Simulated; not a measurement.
# How long does PBE0 take for Zn6Se4Cl4?

Zn6Se4Cl4 has 14 atoms, and is taken here with a charge of −1 and with spin multiplicity 2. A run at the PBE0-D4/def2-TZVP level (628 basis functions) took 15 s, on one NVIDIA H100 GPU and 2 threads of an AMD EPYC 7R13 (Zen 3). Every run below took under a minute.

Neighbour distances: Zn–Se 2.37 to 2.65 Å, Zn–Zn 2.67 to 3.04 Å, Zn–Cl 2.13 to 2.39 Å. Single points, computed with an electronic-structure code. Settings: def2-TZVP (628 functions); unrestricted; no search from other starts; density fitting. Hardware for each run: one NVIDIA H100 GPU and 2 threads of an AMD EPYC 7R13 (Zen 3).

| Method | Energy (hartree) | Wall time | Notes |
| --- | --- | --- | --- |
| PBE-D4 | −22120.43250 | 8.5 s | started from an earlier run |
| PBE0-D4 | −22121.00124 | 15 s |  |
| r²SCANh-D4 | −22123.86640 | 16 s | started from an earlier run |

No ratio to PBE-D4 is drawn for PBE0-D4 or r²SCANh-D4, because of different settings or a start from an earlier run. A busy host probably lengthened the runs of PBE-D4 and r²SCANh-D4.

The PBE0-D4 run was launched with `dft run in.yaml --threads 2 --pin off --events-out ev --progress --plain --max-ram 22528MiB --backend cuda --devices 0, --max-vram 18GiB`.

Times are wall-clock times, each measured once on a host shared with other jobs, which makes it rough. Other jobs may have used the GPU too. The times of the program are those of a development build of December 2026. Results belong to these settings; their convergence is not shown here.
